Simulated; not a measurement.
# MnNCl4 at 9 levels of theory: results, times and hardware

MnNCl4 has 6 atoms, and is taken here with a charge of −2 and with spin multiplicity 1. A run at the RPA@PBE/def2-TZVPD level (269 basis functions) needed 35 s, on 4 threads of an Arm Neoverse V1, building on an earlier run. Every run below took under a minute.

Neighbour distances: Mn–Cl 2.36 Å, Mn–N 1.48 Å. Single points, computed with an electronic-structure code. Settings: no search from other starts; started from an earlier run. Each run used 4 threads of an Arm Neoverse V1.

| Method | Basis | Energy (hartree) | Correlation energy (hartree) | HOMO–LUMO gap (eV) | Wall time | Notes |
| --- | --- | --- | --- | --- | --- | --- |
| LDA | def2-TZVPD (269 functions) | −3038.15216 | – | 1.05 | 2.5 s |  |
| BLYP-D4 | def2-TZVPD (269 functions) | −3046.91711 | – | 1.39 | 4.6 s |  |
| r²SCAN-D4 | def2-TZVPD (269 functions) | −3046.66974 | – | 1.96 | 11 s |  |
| HF | 6-31G (88 functions) | −3041.86789 | – | 10.57 | 1.9 s |  |
| CAM-B3LYP-D4 | def2-TZVPD (269 functions) | −3046.89759 | – | 6.91 | 15 s |  |
| HSE06-D4 | def2-TZVPD (269 functions) | −3045.86781 | – | 4.14 | 9.5 s |  |
| PBE0-D4 | def2-TZVPD (269 functions) | −3045.90860 | – | 4.92 | 10 s |  |
| MP2 | def2-TZVPD (269 functions) | −3043.93682 | −1.74320 | – | 48 s | 26 frozen orbitals |
| RPA@PBE | def2-TZVPD (269 functions) | −3044.55061 | −2.50186 | – | 35 s | 26 frozen orbitals |

No ratio to LDA/def2-TZVPD is drawn for the higher levels, because of a start from an earlier run. The highest filled level lies above zero in at least one run, where the extra charge is then held only by the finite basis.

The RPA@PBE/def2-TZVPD run was launched with `dft run in.yaml --threads 4 --pin off --events-out ev --progress --plain --max-ram 8704MiB`.

Times are wall-clock times, each measured once on a host shared with other jobs, which makes it rough. The program was a development build of December 2026, and later builds may differ in speed. The results hold for the settings shown, and need not be converged.
